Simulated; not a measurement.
# The cost of calculations on Si2H5O2

Si2H5O2 (SMILES O[SiH][SiH2]O) has 9 atoms, and is taken here as neutral and with spin multiplicity 2. A run at the CCSD(T)/def2-TZVPP level (216 basis functions) took 3.7 s, on one NVIDIA H100 GPU and 2 threads of an AMD EPYC 7R13 (Zen 3). Every run below took under a minute.

Neighbour distances: Si–Si 2.35 Å, Si–O 1.65 to 1.66 Å, Si–H 1.49 to 1.50 Å, O–H 0.96 Å. Single points, computed with an electronic-structure code. Settings: unrestricted.

| Method | Basis | Energy (hartree) | Correlation energy (hartree) | Dipole (D) | Wall time | Hardware | Notes |
| --- | --- | --- | --- | --- | --- | --- | --- |
| PBE-D4 | def2-TZVPP (216 functions) | −732.10682 | – | 1.84 | 3.5 s | 2 threads, AMD EPYC 7R13 (Zen 3) | also forces |
| r²SCAN-D4 | def2-TZVPP (216 functions) | −732.44039 | – | 1.89 | 7.5 s | 2 threads, AMD EPYC 7R13 (Zen 3) | also forces |
| B3LYP-D4 | def2-TZVPP (216 functions) | −732.62063 | – | 1.90 | 5.5 s | 2 threads, AMD EPYC 7R13 (Zen 3) | also forces |
| PBE0-D4 | def2-TZVPP (216 functions) | −732.16305 | – | – | 4.9 s | 2 threads, AMD EPYC 7R13 (Zen 3) |  |
| ωB97M-V | def2-TZVPP (216 functions) | −732.46572 | – | 1.94 | 17 s | 2 threads, AMD EPYC 7R13 (Zen 3) | also forces |
| B2PLYP | def2-TZVPP (216 functions) | −732.22415 | – | – | 7.5 s | 2 threads, AMD EPYC 7R13 (Zen 3) | 12 frozen orbitals |
| MP2 | def2-QZVPP (404 functions) | −731.43275 | −0.76252 | – | 2.7 s | 1 × NVIDIA H100 + 2 threads, AMD EPYC 7R13 (Zen 3) | 12 frozen orbitals |
| CCSD(T) | def2-TZVPP (216 functions) | −731.41198 | −0.76791 | – | 3.7 s | 1 × NVIDIA H100 + 2 threads, AMD EPYC 7R13 (Zen 3) | 12 frozen orbitals |

No ratio to PBE-D4/def2-TZVPP is drawn for the higher levels, because of different hardware or settings or searches for a lower state.

The CCSD(T)/def2-TZVPP run was launched with `dft run in.yaml --threads 2 --pin off --events-out ev --progress --plain --max-ram 22528MiB --backend cuda --devices 0, --max-vram 18GiB`.

Times are wall-clock times, each measured once on a host shared with other jobs, which makes it rough. Other jobs may have used the GPU too. The times of the program are those of a development build of December 2026. Unless noted, its times include a search for a lower state from other starts. The results hold for the settings shown, and need not be converged.
